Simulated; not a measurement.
# C4H4BBrS at 3 levels of theory: results, times and hardware

C4H4BBrS (SMILES Bc1csc(Br)c1) has 11 atoms, and is taken here as neutral and with spin multiplicity 1. A run at the CCSD(T)/def2-SVP level (140 basis functions) finished in 99 s, on 2 threads of an AMD EPYC (Zen 3).

Neighbour distances include: C–Br 1.88 Å, C–S 1.72 to 1.75 Å, C–C 1.37 to 1.44 Å, B–C 1.53 Å. Single points, computed with an electronic-structure code. Each one ran with 2 threads of an AMD EPYC (Zen 3).
- MP2 (def2-TZVPP, 301 functions; 19 frozen orbitals): 37 s; energy −3149.64917 hartree, correlation energy −1.17868 hartree
- CCSD(T) (def2-SVP, 140 functions; 19 frozen orbitals): 99 s; energy −3148.86025 hartree, correlation energy −1.04369 hartree

No ratio is drawn from the two times, since the runs differ in settings.

Another geometry was used too. Neighbour distances include: C–Br 1.88 Å, C–S 1.71 to 1.74 Å, C–C 1.35 to 1.43 Å, B–C 1.54 Å. Single point, run with an electronic-structure code. Settings: def2-SVP (140 functions); no search from other starts. r²SCAN-D4 took 7.8 s on 2 threads of an AMD EPYC (Zen 3). Result: energy −3151.28736 hartree, HOMO–LUMO gap 3.50 eV.

The CCSD(T)/def2-SVP run was launched with `dft run input.yaml --threads 2 --pin off --max-ram 5220MiB --events-out events.jsonl --progress --plain --runs-dir runs`.

Each time is the wall time of a single run on a host shared with other jobs, which makes it rough. The program was a development build of December 2026, and later builds may differ in speed. Unless noted, its times include a search for a lower state from other starts. Results belong to these settings; their convergence is not shown here.
